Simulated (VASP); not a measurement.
# What PBE and HSE06 cost for MgSi15C15

The system is a supercell of composition MgSi15C15. A run at the HSE06 level (31 atoms, 1×1×1 shifted k mesh) needed 4.7 min in VASP, with 1 MPI rank on an AMD EPYC (Zen 5). Every run below took under five minutes.

Cell: 31 atoms, edges of 7.586 Å, angles of 109.5°, 10.84 Å³ per atom. Single points with forces and stress, run with VASP 6.6.1. Settings: a 1×1×1 shifted k mesh; no spin polarisation; symmetry off. Hardware for each run: 1 MPI rank on an AMD EPYC (Zen 5).
- PBE (plane waves to 520 eV with PAW (C, Mg, Si); also fields on a grid): 53 s; gap 2.00 eV, pressure 3.0 GPa, largest force 0.020 eV/Å
- r²SCAN (plane waves to 580 eV with PAW (C, Mg, Si)): 3.8 min; gap 2.23 eV, pressure −0.6 GPa, largest force 0.173 eV/Å
- HSE06 (plane waves to 520 eV with PAW (C, Mg, Si); PRECFOCK = Fast; also fields on a grid): 4.7 min; gap 3.00 eV, pressure −2.4 GPa, largest force 0.248 eV/Å

No ratio to PBE is drawn for r²SCAN or HSE06, because of different settings or possibly different loads on the hosts. The gap is 1.00 eV wider with HSE06 than with PBE. The times of r²SCAN and HSE06 include a first step with PBE, which took 68 s and 70 s.

Each step of the HSE06 run was launched with `mpirun -np 1 vasp_std > vasp.out`.

Each time is the wall time of a single run on a shared host, where other jobs can slow it. Gaps lie between the cell's highest filled and lowest empty level on the k mesh. The 1×1×1 mesh is coarse, and a denser one would cost more. The results hold for the settings shown, and need not be converged.
